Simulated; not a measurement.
# What PBE and r²SCAN cost for MgBeS3

The system is a periodic cell of composition MgBeS3. A run at the r²SCAN level (5 atoms, 8×6×6 k mesh) needed 43 s, on 1 thread of an Intel Xeon Platinum 8488C (Sapphire Rapids). Every run below took under five minutes.

Cell: 5 atoms, edges of 3.669, 4.683 and 6.222 Å, angles of 104.2°, 107.1° and 66.8°, 18.58 Å³ per atom. Single points with forces and stress, computed with an electronic-structure code. Settings: an 8×6×6 k mesh; no spin polarisation. Each one ran with 1 thread of an Intel Xeon Platinum 8488C (Sapphire Rapids).

| Method | Basis | Gap (eV) | Pressure (GPa) | Largest force (eV/Å) | Wall time | Notes |
| --- | --- | --- | --- | --- | --- | --- |
| PBE | PAW, 420 eV | 1.28 | 0.0 | 0.009 | 2.7 min | also bands on a path, DOS, Bader charges, populations and fields on a grid |
| r²SCAN | PAW, 500 eV | 1.60 | −1.0 | 0.236 | 43 s |  |

No ratio is drawn from the two times, since the runs differ in settings.

The r²SCAN run was launched with `dft run input.yaml --threads 1 --pin off --max-ram 2560MiB --backend cpu --events-out ev --progress --plain --runs-dir out`.

Times are wall-clock times, each measured once on a shared host, where other jobs can slow it. The program was a development build of December 2026, and later builds may differ in speed. Gaps are read on the k mesh, which can miss the band edges. The results hold for the settings shown, and need not be converged.
